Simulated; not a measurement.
Timings for C3H2Sn: r²SCAN, CCSD(T) and more

C3H2Sn (SMILES C=C=[C]=[Sn]) has 6 atoms, and is taken here as neutral and with spin multiplicity 1. A run at the CCSD(T)/def2-TZVP level (155 basis functions) finished in 81 s, on 1 thread of an Arm Neoverse V1. Every run below took under five minutes.

Neighbour distances: Sn–C 2.00 Å, C–C 1.28 to 1.33 Å, C–H 1.09 Å. Single points, run with an electronic-structure code. Settings: core potential. Hardware for each run: 1 thread of an Arm Neoverse V1.

Method   Basis                       Energy (hartree)  Correlation energy (hartree)  HOMO–LUMO gap (eV)  Dipole (D)  Wall time  Notes
PBE0     def2-TZVPD (185 functions)  −329.61792        –                             2.41                1.67        9.9 s      also forces
CCSD(T)  def2-TZVP (155 functions)   −328.85111        −0.80838                      –                   –           81 s       7 frozen orbitals

No cost ratio is given, since the runs differ in settings.

Another geometry was used too. Neighbour distances: Sn–C 2.00 Å, C–C 1.27 to 1.31 Å, C–H 1.08 Å. Single point, computed with an electronic-structure code. Settings: def2-SVP (78 functions); no search from other starts; core potential. r²SCAN-D4 took 2.2 s on 1 thread of an Arm Neoverse V1. Result: energy −329.63366 hartree.

The CCSD(T)/def2-TZVP run was launched with:
    dft run input.yaml --threads 1 --pin off --max-ram 2610MiB --events-out events.jsonl --progress --plain --runs-dir runs

Times are wall-clock times, each measured once on a shared host, where other jobs can slow it. The program was a development build of December 2026, and later builds may differ in speed. Unless noted, its times include a search for a lower state from other starts. The results hold for the settings shown, and need not be converged.
